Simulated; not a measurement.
# What HF and r²SCAN cost for CH5B3

CH5B3 (SMILES [BH+][CH]BB) has 9 atoms, and is taken here with a charge of +1 and with spin multiplicity 2. A run at the r²SCAN-D4/def2-SVP level (81 basis functions) needed 5.4 s, on 1 thread of an Arm Neoverse N1.

Neighbour distances: B–C 1.41 to 1.50 Å, B–B 1.63 Å, C–H 1.09 Å, B–H 1.15 to 1.17 Å. Single points, run with an electronic-structure code. Settings: unrestricted. Each run used 1 thread of an Arm Neoverse N1.

| Method | Basis | Energy (hartree) | Wall time | Notes |
| --- | --- | --- | --- | --- |
| r²SCAN-D4 | def2-SVP (81 functions) | −115.05830 | 5.4 s | no search from other starts |
| HF | STO-3G (25 functions) | −113.09022 | 0.24 s |  |

No ratio is drawn from the two times, since the runs differ in settings.

The r²SCAN-D4/def2-SVP run was launched with `dft run input.yaml --threads 1 --pin off --max-ram 2610MiB --events-out events.jsonl --progress --plain --runs-dir runs`.

Times are wall-clock times, each measured once on a shared host, where other jobs can slow it. The times of the program are those of a development build of December 2026. Unless noted, its times include a search for a lower state from other starts. The results hold for the settings shown, and need not be converged.
